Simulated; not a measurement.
# What HF and r²SCAN cost for C2H5In

C2H5In (SMILES C[CH-][InH+]) has 8 atoms, and is taken here as neutral and with spin multiplicity 1. A run at the r²SCAN-D4/def2-SVP level (79 basis functions) took 4.5 s, on 1 thread of an AMD EPYC (Zen 3).

Neighbour distances: In–C 2.31 Å, C–C 1.50 Å, In–H 2.00 Å, C–H 1.09 to 1.11 Å. Single points, run with an electronic-structure code. Each run used 1 thread of an AMD EPYC (Zen 3).
- r²SCAN-D4 (def2-SVP, 79 functions; no search from other starts; core potential): 4.5 s; energy −269.17291 hartree
- HF (STO-3G, 42 functions): 2.0 s; energy −5760.37420 hartree

No ratio is drawn from the two times, since the runs differ in settings. A busy host probably lengthened the run of HF/STO-3G.

The r²SCAN-D4/def2-SVP run was launched with `dft run input.yaml --threads 1 --pin off --max-ram 2610MiB --events-out events.jsonl --progress --plain --runs-dir runs`.

Times are wall-clock times, each measured once on a shared host, where other jobs can slow it. The program was a development build of December 2026, and later builds may differ in speed. Unless noted, its times include a search for a lower state from other starts. Results belong to these settings; their convergence is not shown here.
